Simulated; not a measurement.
# C2H5F2N at 2 levels of theory: results, times and hardware

C2H5F2N has 10 atoms, and is taken here with a charge of −1 and with spin multiplicity 2. A run at the HSE06/def2-mTZVP level (110 basis functions) finished in 1.8 s, on 4 threads of an Intel Xeon 6975P-C (Granite Rapids).

Neighbour distances include: C–F 1.36 to 1.39 Å, C–N 1.40 Å, C–C 1.50 Å, N–H 1.01 Å. Single point with forces, run with an electronic-structure code. Settings: cc-pVTZ-DK (220 functions); unrestricted. r²SCAN50 took 5.5 s on 4 threads of an Intel Xeon 6975P-C (Granite Rapids). Result: energy −333.70690 hartree.

Another geometry was used too. Neighbour distances include: C–F 1.32 to 1.42 Å, C–N 1.55 Å, C–C 1.53 Å, N–H 0.92 to 1.06 Å. The geometry need not be a minimum. Single point with forces, computed with an electronic-structure code. Settings: def2-mTZVP (110 functions); restricted open-shell. HSE06 took 1.8 s on 4 threads of an Intel Xeon 6975P-C (Granite Rapids). Result: energy −333.27043 hartree.

The HSE06/def2-mTZVP run was launched with `dft run in.yaml --threads 4 --pin off --events-out ev --progress --plain --max-ram 10444MiB`.

Each time is the wall time of a single run on a host shared with other jobs, which makes it rough. The program was a development build of December 2026, and later builds may differ in speed. Unless noted, its times include a search for a lower state from other starts. The results hold for the settings shown, and need not be converged.
